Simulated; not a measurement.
# Timings for Li2Si: PBE and r²SCAN

The system is a crystal of composition Li2Si. A relaxation of cell and atoms at the r²SCAN level (6 atoms, 12×12×12 k mesh) needed 3.8 min, on 1 thread of an Arm Neoverse V2. Every run below took under five minutes.

Starting cell: 6 atoms, space group R-3m, edges of 6.625 Å, angles of 38.3°, 16.69 Å³ per atom. Relaxations of cell and atoms, computed with an electronic-structure code. Settings: a 12×12×12 k mesh; no spin polarisation. Each one ran with 1 thread of an Arm Neoverse V2.

| Method | Basis | Relaxed volume (Å³/atom) | Gap (eV) | Wall time |
| --- | --- | --- | --- | --- |
| PBE | PAW, 420 eV | 16.70 | none | 78 s |
| r²SCAN | PAW, 500 eV | 16.80 | none | 3.8 min |

No cost ratio is given, since the runs differ in settings.

The r²SCAN run was launched with `dft run input.yaml --threads 1 --pin off --max-ram 3072MiB --backend cpu --events-out ev --progress --plain --runs-dir out`.

Times are wall-clock times, each measured once on a shared host, where other jobs can slow it. The times of the program are those of a development build of December 2026. The results hold for the settings shown, and need not be converged.
